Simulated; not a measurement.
H2S3O: results and run times by method

H2S3O has 6 atoms, and is taken here as neutral and with spin multiplicity 1. A run at the CCSD(T)/def2-TZVPP level (185 basis functions) finished in 46 s, on 2 threads of an Arm Neoverse V2. Every run below took under a minute.

Neighbour distances: S–S 1.91 Å, O–H 0.96 Å. No bond of normal length joins H2O and S3, which come within 2.70 Å. Single points, computed with an electronic-structure code. Settings: def2-TZVPP (185 functions). Hardware for each run: 2 threads of an Arm Neoverse V2.

Method     Energy (hartree)  Correlation energy (hartree)  HOMO–LUMO gap (eV)  Wall time  Notes
PBE-D4     −1270.50040       –                             –                   1.9 s
r²SCAN-D4  −1270.95656       –                             –                   3.8 s
B3LYP-D4   −1271.12982       –                             –                   2.6 s
PBE0-D4    −1270.57554       –                             3.29                2.9 s
ωB97M-V    −1270.97292       –                             –                   7.5 s
CCSD(T)    −1269.52026       −0.87303                      –                   46 s       16 frozen orbitals

With matching settings and hardware, r²SCAN-D4 took about 1.9 times as long as PBE-D4, ωB97M-V about 3.9 times and CCSD(T) about 24 times.

The CCSD(T) run was launched with:
    dft run in.yaml --threads 2 --pin off --events-out ev --progress --plain --max-ram 4352MiB

Each time is the wall time of a single run on a shared host, where other jobs can slow it. The times of the program are those of a development build of December 2026. Unless noted, its times include a search for a lower state from other starts. Results belong to these settings; their convergence is not shown here.
